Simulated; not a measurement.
# The cost of calculations on YRh2Si2

The system is a crystal of composition YRh2Si2. A run at the r²SCAN level (10 atoms, 8×8×4 k mesh) finished in 78 s, on 1 thread of an Intel Xeon Platinum 8259CL (Cascade Lake). Every run below took under five minutes.

Cell: 10 atoms, space group P4/nmm, edges of 4.123, 4.123 and 9.794 Å, angles of 90°, 16.65 Å³ per atom. Single points with forces and stress, run with an electronic-structure code. Settings: no spin polarisation. Each run used 1 thread of an Intel Xeon Platinum 8259CL (Cascade Lake).

| Method | Basis | k mesh | Gap (eV) | Pressure (GPa) | Largest force (eV/Å) | Wall time |
| --- | --- | --- | --- | --- | --- | --- |
| PBE | PAW, 420 eV | 6×6×2 | none | 0.0 | 0.065 | 15 s |
| r²SCAN | PAW, 500 eV | 8×8×4 | none | −2.5 | 0.126 | 78 s |

No cost ratio is given, since the runs differ in settings.

The r²SCAN run was launched with `dft run input.yaml --threads 1 --pin off --max-ram 2560MiB --backend cpu --events-out ev --progress --plain --runs-dir out`.

Times are wall-clock times, each measured once on a shared host, where other jobs can slow it. The times of the program are those of a development build of December 2026. Results belong to these settings; their convergence is not shown here.
